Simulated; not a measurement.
# How long does PBE0 take for TiNH5O3?

TiNH5O3 has 10 atoms, and is taken here with a charge of +1 and with spin multiplicity 2. A run at the PBE0/def2-TZVPD level (250 basis functions) took 10 s, on 2 threads of an Intel Xeon 6975P-C (Granite Rapids). Every run below took under a minute.

Neighbour distances: Ti–O 1.80 to 1.81 Å, Ti–N 1.88 Å, O–H 0.96 Å, N–H 1.01 Å. Single point with forces, computed with an electronic-structure code. Settings: def2-TZVPD (250 functions); unrestricted. CAM-B3LYP took 11 s on 4 threads of an Arm Neoverse V2. Result: energy −1132.81476 hartree.

Another geometry was used too. Neighbour distances: Ti–O 1.79 Å, Ti–N 1.87 Å, O–H 0.96 Å, N–H 1.02 Å. Single point, run with an electronic-structure code. Settings: def2-TZVPD (250 functions); unrestricted. PBE0 took 10 s on 2 threads of an Intel Xeon 6975P-C (Granite Rapids). Result: energy −1132.37289 hartree.

The PBE0 run was launched with `dft run input.yaml --threads 2 --pin off --max-ram 5220MiB --events-out events.jsonl --progress --plain --runs-dir runs`.

Times are wall-clock times, each measured once on a host shared with other jobs, which makes it rough. The program was a development build of December 2026, and later builds may differ in speed. Unless noted, its times include a search for a lower state from other starts. Results belong to these settings; their convergence is not shown here.
